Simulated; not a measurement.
# C5H9F at 2 levels of theory: results, times and hardware

C5H9F (SMILES CC1C(C)C1F) has 15 atoms, and is taken here as neutral and with spin multiplicity 1. A run at the r²SCAN-D4/def2-SVP level (129 basis functions) took 5.1 s, on 2 threads of an Intel Xeon at 2.5 GHz (Skylake/Cascade Lake). Every run below took under ten seconds.

Neighbour distances: C–F 1.37 Å, C–C 1.50 to 1.51 Å, C–H 1.08 to 1.09 Å. Single points, computed with an electronic-structure code. Hardware for each run: 2 threads of an Intel Xeon at 2.5 GHz (Skylake/Cascade Lake).

| Method | Basis | Energy (hartree) | Wall time | Notes |
| --- | --- | --- | --- | --- |
| r²SCAN-D4 | def2-SVP (129 functions) | −295.37181 | 5.1 s | no search from other starts |
| HF | STO-3G (39 functions) | −290.28084 | 1.0 s |  |

No cost ratio is given, since the runs differ in settings.

The r²SCAN-D4/def2-SVP run was launched with `dft run input.yaml --threads 2 --pin off --max-ram 4350MiB --events-out events.jsonl --progress --plain --runs-dir runs`.

Times are wall-clock times, each measured once on a shared host, where other jobs can slow it. The program was a development build of December 2026, and later builds may differ in speed. Unless noted, its times include a search for a lower state from other starts. Results belong to these settings; their convergence is not shown here.
